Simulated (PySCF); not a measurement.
# What mPW1PW91 and PBE0 cost for C9H9FO2

C9H9FO2 (SMILES CCOC(=O)c1ccc(F)cc1) has 21 atoms, and is taken here as neutral and with spin multiplicity 1. An NMR calculation at the PBE0/pcSseg-1 level (249 basis functions) took 38 s in PySCF, on 2 threads of an Intel Xeon Platinum 8375C (Ice Lake). Every run below took under five minutes.

Neighbour distances: C–F 1.33 Å, C–O 1.21 to 1.43 Å, C–C 1.39 to 1.51 Å, C–H 1.09 to 1.10 Å. NMR calculations, computed with PySCF 2.14.0 (with in-house routines). Settings: density fitting. Each run used 2 threads of an Intel Xeon Platinum 8375C (Ice Lake).
- PBE0 (pcSseg-1, 249 functions; also field gradients and fields on a grid): 38 s; mean C shielding 66.0 ppm, mean H shielding 26.41 ppm, HOMO–LUMO gap 6.14 eV
- mPW1PW91 (pcSseg-2, 558 functions): 2.1 min; mean C shielding 61.2 ppm, mean H shielding 26.42 ppm, HOMO–LUMO gap 6.09 eV

No cost ratio is given, since the runs differ in settings.

Each time is the wall time of a single run on a host shared with other jobs, which makes it rough. The results hold for the settings shown, and need not be converged.
